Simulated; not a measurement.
# C7H5Br at 2 levels of theory: results, times and hardware

C7H5Br (SMILES C#CC1(Br)C=CC=C1) has 13 atoms, and is taken here as neutral and with spin multiplicity 1. A run at the r²SCAN-D4/def2-SVP level (155 basis functions) finished in 3.6 s, on 2 threads of an Arm Neoverse V2. Every run below took under ten seconds.

Neighbour distances: C–Br 2.02 Å, C–C 1.20 to 1.50 Å, C–H 1.05 to 1.07 Å. Single points, run with an electronic-structure code. Each run used 2 threads of an Arm Neoverse V2.
- r²SCAN-D4 (def2-SVP, 155 functions; no search from other starts): 3.6 s; energy −2843.10883 hartree, HOMO–LUMO gap 2.95 eV
- HF (STO-3G, 58 functions): 0.38 s; energy −2809.25718 hartree

No cost ratio is given, since the runs differ in settings.

The r²SCAN-D4/def2-SVP run was launched with `dft run input.yaml --threads 2 --pin off --max-ram 5220MiB --events-out events.jsonl --progress --plain --runs-dir runs`.

Times are wall-clock times, each measured once on a host shared with other jobs, which makes it rough. The program was a development build of December 2026, and later builds may differ in speed. Unless noted, its times include a search for a lower state from other starts. The results hold for the settings shown, and need not be converged.
